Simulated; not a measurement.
# C2H4CuNO: results and run times by method

C2H4CuNO (SMILES CC#[N+][Cu-][OH]) has 9 atoms, and is taken here as neutral and with spin multiplicity 1. A run at the CCSD(T)/def2-TZVPP level (244 basis functions) needed 2.4 min, on 4 threads of an Arm Neoverse V2. Every run below took under five minutes.

Neighbour distances include: Cu–O 1.78 Å, Cu–N 1.81 Å, C–N 1.15 Å, C–C 1.44 Å. Single points, computed with an electronic-structure code. Each run used 4 threads of an Arm Neoverse V2.

| Method | Basis | Energy (hartree) | Correlation energy (hartree) | HOMO–LUMO gap (eV) | Dipole (D) | Wall time | Notes |
| --- | --- | --- | --- | --- | --- | --- | --- |
| BLYP-D4 | def2-TZVPP (244 functions) | −1849.30198 | – | 2.96 | – | 1.9 s |  |
| revPBE-D4 | def2-TZVPP (244 functions) | −1849.09976 | – | 2.95 | – | 1.8 s |  |
| B97M-V | def2-TZVPP (244 functions) | −1848.86826 | – | 3.38 | – | 7.0 s |  |
| r²SCAN-D4 | def2-TZVPP (244 functions) | −1849.11522 | – | 3.31 | 8.68 | 3.9 s | also forces |
| HSE06-D4 | def2-TZVPP (244 functions) | −1848.73523 | – | 4.40 | – | 2.7 s |  |
| PBE0-D4 | def2-TZVPP (244 functions) | −1848.74912 | – | 5.18 | – | 2.4 s |  |
| r²SCANh-D4 | def2-TZVPP (244 functions) | −1849.07570 | – | 4.15 | – | 4.0 s |  |
| B2PLYP | def2-TZVPP (244 functions) | −1848.80651 | – | – | – | 8.5 s | 13 frozen orbitals |
| MP2 | def2-QZVPP (448 functions) | −1847.85203 | −1.40028 | – | – | 15 s | 13 frozen orbitals |
| RPA@PBE | def2-TZVPP (244 functions) | −1848.15941 | −1.85957 | – | – | 8.0 s | 13 frozen orbitals |
| CCSD(T) | def2-TZVPP (244 functions) | −1847.70392 | −1.30302 | – | – | 2.4 min | 13 frozen orbitals |

With matching settings and hardware, B2PLYP/def2-TZVPP took about 4.5 times as long as BLYP-D4/def2-TZVPP, RPA@PBE/def2-TZVPP about 4.2 times and CCSD(T)/def2-TZVPP about 75 times. No ratio to BLYP-D4/def2-TZVPP is drawn for r²SCAN-D4/def2-TZVPP or MP2/def2-QZVPP, since the runs differ in settings.

Neighbour distances at the start include: Cu–O 1.70 Å, Cu–N 1.68 Å, C–N 1.15 Å, C–C 1.43 Å. Geometry optimisations, computed with an electronic-structure code. Settings: def2-SVP (107 functions); no search from other starts.

| Method | Energy (hartree) | HOMO–LUMO gap (eV) | Dipole (D) | Wall time | Hardware |
| --- | --- | --- | --- | --- | --- |
| r²SCAN-D4 | −1848.61196 | 2.94 | 8.11 | 13 s | 4 threads, Intel Xeon 6975P-C (Granite Rapids) |
| PBE0-D4 | −1848.25193 | 4.74 | 9.14 | 14 s | 2 threads, Intel Xeon 6975P-C (Granite Rapids) |

No ratio is drawn from the two times, since the runs differ in hardware.

The CCSD(T)/def2-TZVPP run was launched with `dft run in.yaml --threads 4 --pin off --events-out ev --progress --plain --max-ram 10444MiB`.

Each time is the wall time of a single run on a shared host, where other jobs can slow it. The program was a development build of December 2026, and later builds may differ in speed. Unless noted, its times include a search for a lower state from other starts. Results belong to these settings; their convergence is not shown here.
